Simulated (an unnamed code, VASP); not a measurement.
# Ca7 at 2 levels of theory: results, times and hardware

The system is a slab of composition Ca7. A relaxation of the atoms at the r²SCAN level (7 atoms, 9×6×1 k mesh) finished in 11 min in the unnamed code, on 1 thread of an Intel Xeon at 2.5 GHz (Skylake/Cascade Lake).

Starting cell: 7 atoms, edges of 3.938, 5.569 and 26.813 Å, angles of 90°. Relaxation of the atoms, run with the unnamed code. Settings: plane waves to 500 eV with PAW; a 9×6×1 k mesh; no spin polarisation. r²SCAN took 11 min on 1 thread of an Intel Xeon at 2.5 GHz (Skylake/Cascade Lake). Result: no gap.

Another structure of this composition, at the start: 7 atoms, edges of 3.857, 5.455 and 26.571 Å, angles of 90°. Relaxation of the atoms, run with VASP 6.6.1. Settings: plane waves to 520 eV with PAW (Ca_sv); a 9×7×1 k mesh; no spin polarisation; PBEsol. Result: no gap.

The r²SCAN run was launched with `dft run input.yaml --threads 1 --pin off --max-ram 2560MiB --backend cpu --events-out ev --progress --plain --runs-dir out`.

Each time is the wall time of a single run on a host shared with other jobs, which makes it rough. The times of the unnamed code are those of a development build of December 2026. Results belong to these settings; their convergence is not shown here.
